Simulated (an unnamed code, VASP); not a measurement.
# Timings for Mg2Ir: r²SCAN

The system is a crystal of composition Mg2Ir. A relaxation of cell and atoms at the r²SCAN level (3 atoms, 12×12×12 k mesh) finished in 64 s in the unnamed code, on 1 thread of an Arm Neoverse V2.

Starting cell: 3 atoms, space group Fm-3m, edges of 4.530 Å, angles of 60°, 21.91 Å³ per atom. Relaxation of cell and atoms, computed with the unnamed code. Settings: plane waves to 500 eV with PAW; a 12×12×12 k mesh; no spin polarisation. r²SCAN took 64 s on 1 thread of an Arm Neoverse V2. Result: relaxed volume 19.48 Å³/atom, no gap.

Starting cell: 3 atoms, space group Fm-3m, edges of 4.298 Å, angles of 60°, 18.72 Å³ per atom. Relaxation of cell and atoms, computed with VASP 6.6.1. Settings: plane waves to 600 eV with PAW (Ir, Mg); a 10×10×10 k mesh; no spin polarisation; PBEsol. Result: relaxed volume 19.45 Å³/atom, no gap.

The r²SCAN run was launched with `dft run input.yaml --threads 1 --pin off --max-ram 2560MiB --backend cpu --events-out ev --progress --plain --runs-dir out`.

Each time is the wall time of a single run on a host shared with other jobs, which makes it rough. The unnamed code was a development build of December 2026, and later builds may differ in speed. Results belong to these settings; their convergence is not shown here.
